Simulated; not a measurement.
# Mg3Se4: results and run times by method

Mg3Se4 has 7 atoms, and is taken here with a charge of −1 and with spin multiplicity 2. A run at the RPA@PBE/def2-SVPD level (227 basis functions) needed 26 s, on 4 threads of an Arm Neoverse V1, building on an earlier run.

Neighbour distances: Mg–Se 2.39 to 2.57 Å, Mg–Mg 3.10 Å. Single points, computed with an electronic-structure code. Settings: unrestricted; started from an earlier run. Hardware for each run: 4 threads of an Arm Neoverse V1.

| Method | Basis | Energy (hartree) | Correlation energy (hartree) | Wall time | Notes |
| --- | --- | --- | --- | --- | --- |
| PBE-D4 | def2-SVP (182 functions) | −10203.66853 | – | 36 s |  |
| r²SCAN-D4 | def2-SVP (182 functions) | −10205.39455 | – | 51 s | no search from other starts |
| PBE0-D4 | def2-SVP (182 functions) | −10204.03855 | – | 21 s | no search from other starts |
| MP2 | def2-SVPD (227 functions) | −10198.29272 | −1.04462 | 28 s | 39 frozen orbitals; no search from other starts |
| RPA@PBE | def2-SVPD (227 functions) | −10198.71114 | −1.54130 | 26 s | 39 frozen orbitals; no search from other starts |

No ratio to PBE-D4/def2-SVP is drawn for the higher levels, since the runs differ in settings.

The RPA@PBE/def2-SVPD run was launched with `dft run in.yaml --threads 4 --pin off --events-out ev --progress --plain --max-ram 4787MiB`.

Times are wall-clock times, each measured once on a host shared with other jobs, which makes it rough. The times of the program are those of a development build of December 2026. Unless noted, its times include a search for a lower state from other starts. Results belong to these settings; their convergence is not shown here.
